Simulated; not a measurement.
# SrHfN2: results and run times by method

The system is a crystal of composition SrHfN2. A run at the G₀W₀@PBE level (4 atoms, 4×4×4 k mesh) finished in 7.2 min, on 2 threads of an Arm Neoverse V1. Every run below took under ten minutes.

Cell: 4 atoms, space group R-3m, edges of 6.211 Å, angles of 31.2°, 14.27 Å³ per atom. Single points, computed with an electronic-structure code. Settings: no spin polarisation.

| Method | Basis | k mesh | Gap (eV) | Pressure (GPa) | Largest force (eV/Å) | Wall time | Hardware | Notes |
| --- | --- | --- | --- | --- | --- | --- | --- | --- |
| PBE | PAW, 420 eV | 8×8×8 | 0.29 | 2.3 | 0.125 | 3.8 s | 2 threads, Arm Neoverse V1 | also forces, stress and bands on a path |
| r²SCAN | PAW, 500 eV | 8×8×8 | 0.63 | 0.0 | 0.000 | 9.8 s | 2 threads, Arm Neoverse V1 | also forces, stress and bands on a path |
| HSE06 | PAW, 420 eV | 4×4×4 | 1.18 | −0.3 | 0.013 | 27 s | 4 threads, Arm Neoverse N1 | also forces, stress and fields on a grid |
| HSE06 | PAW, 420 eV | 6×6×6 | 1.19 | −0.4 | 0.025 | 2.7 min | 2 threads, Arm Neoverse V2 | also forces, stress, bands on a path and fields on a grid |
| PBE0 | PAW, 420 eV | 6×6×6 | 1.85 | −0.4 | 0.033 | 2.8 min | 2 threads, Arm Neoverse V2 | also forces, stress and bands on a path |
| G₀W₀@HSE06 | PAW, 420 eV | 4×4×4 | 1.12 | – | – | 4.3 min | 2 threads, Arm Neoverse V1 | 214 empty bands; screening to 140 eV; contour deformation |
| G₀W₀@LDA | PAW, 420 eV | 4×4×4 | 0.71 | – | – | 2.2 min | 2 threads, Arm Neoverse V1 | 214 empty bands; screening to 140 eV; contour deformation |
| G₀W₀@PBE | PAW, 420 eV | 4×4×4 | 0.75 | – | – | 7.2 min | 2 threads, Arm Neoverse V1 | 394 empty bands; screening to 210 eV; contour deformation |

No ratio to PBE is drawn for the higher levels, since the runs differ in hardware or settings. The 1.12 eV of G₀W₀@HSE06 is a quasiparticle gap; its starting point has 1.18 eV.

Starting cell: 4 atoms, space group R-3m, edges of 6.228 Å, angles of 31.3°, 14.45 Å³ per atom. Relaxations at fixed volume, run with an electronic-structure code. Settings: an 8×8×8 k mesh; no spin polarisation. Each one ran with 4 threads of an Arm Neoverse V1.

| Method | Basis | Gap (eV) | Wall time |
| --- | --- | --- | --- |
| RPBE | PAW, 420 eV | 0.38 | 7.4 s |
| r²SCAN+rVV10 | PAW, 500 eV | 0.63 | 27 s |

No ratio is drawn from the two times, since the runs differ in settings.

The G₀W₀@PBE run was launched with `dft run input.yaml --threads 2 --pin off --max-ram 3686MiB --backend cpu --events-out ev --progress --plain --runs-dir out`.

Times are wall-clock times, each measured once on a host shared with other jobs, which makes it rough. The program was a development build of December 2026, and later builds may differ in speed. Gaps are read on the k mesh, which can miss the band edges. Results belong to these settings; their convergence is not shown here.
